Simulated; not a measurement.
# How long does CCSD(T) take for CH6AsCuSe?

CH6AsCuSe has 10 atoms, and is taken here with a charge of +1 and with spin multiplicity 2. A run at the CCSD(T)/def2-SVP level (139 basis functions) finished in 1.8 min, on 4 threads of an Arm Neoverse V2, building on an earlier run. Every run below took under five minutes.

Neighbour distances include: Cu–Se 2.26 Å, Cu–As 2.28 Å, C–Se 1.99 Å, As–H 1.53 Å. Single points, run with an electronic-structure code. Settings: unrestricted; no search from other starts. Hardware for each run: 4 threads of an Arm Neoverse V2.

| Method | Basis | Energy (hartree) | Correlation energy (hartree) | Wall time | Notes |
| --- | --- | --- | --- | --- | --- |
| PBE-D4 | def2-TZVP (208 functions) | −6318.47005 | – | 4.8 s | started from an earlier run |
| r²SCAN-D4 | def2-TZVP (208 functions) | −6319.40554 | – | 13 s | started from an earlier run |
| PBE0-D4 | def2-TZVP (208 functions) | −6318.61331 | – | 9.0 s |  |
| CCSD(T) | def2-SVP (139 functions) | −6314.26248 | −0.95663 | 1.8 min | 28 frozen orbitals; started from an earlier run |

No ratio to PBE-D4/def2-TZVP is drawn for r²SCAN-D4/def2-TZVP, PBE0-D4/def2-TZVP or CCSD(T)/def2-SVP, because of different settings or a start from an earlier run.

The CCSD(T)/def2-SVP run was launched with `dft run in.yaml --threads 4 --pin off --events-out ev --progress --plain --max-ram 4787MiB`.

Each time is the wall time of a single run on a shared host, where other jobs can slow it. The program was a development build of December 2026, and later builds may differ in speed. Results belong to these settings; their convergence is not shown here.
